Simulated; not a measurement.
Timings for BaHI: PBEsol and r²SCAN

The system is a crystal of composition BaHI. A relaxation of cell and atoms at the r²SCAN+rVV10 level (6 atoms, 6×6×6 k mesh) needed 4.0 min, on 2 threads of an Arm Neoverse N1.

Starting cell: 6 atoms, space group R-3m, edges of 11.250 Å, angles of 24.2°, 34.93 Å³ per atom. Relaxation of cell and atoms, run with an electronic-structure code. Settings: plane waves to 500 eV with PAW; a 6×6×6 k mesh; no spin polarisation. r²SCAN+rVV10 took 4.0 min on 2 threads of an Arm Neoverse N1. Result: relaxed volume 35.42 Å³/atom, gap 2.72 eV.

Starting cell: 6 atoms, space group R-3m, edges of 8.755 Å, angles of 33.1°, 29.65 Å³ per atom. Relaxation of cell and atoms, computed with an electronic-structure code. Further output: fields on a grid. Settings: plane waves to 420 eV with PAW; a 6×6×6 k mesh; no spin polarisation. PBEsol took 4.5 min on 2 threads of an Arm Neoverse N1. Result: relaxed volume 34.93 Å³/atom, gap 2.43 eV.

The r²SCAN+rVV10 run was launched with:
    dft run input.yaml --threads 2 --pin off --max-ram 2211MiB --backend cpu --events-out ev --progress --plain --runs-dir out

Each time is the wall time of a single run on a shared host, where other jobs can slow it. The program was a development build of December 2026, and later builds may differ in speed. Gaps are read on the k mesh, which can miss the band edges. Results belong to these settings; their convergence is not shown here.
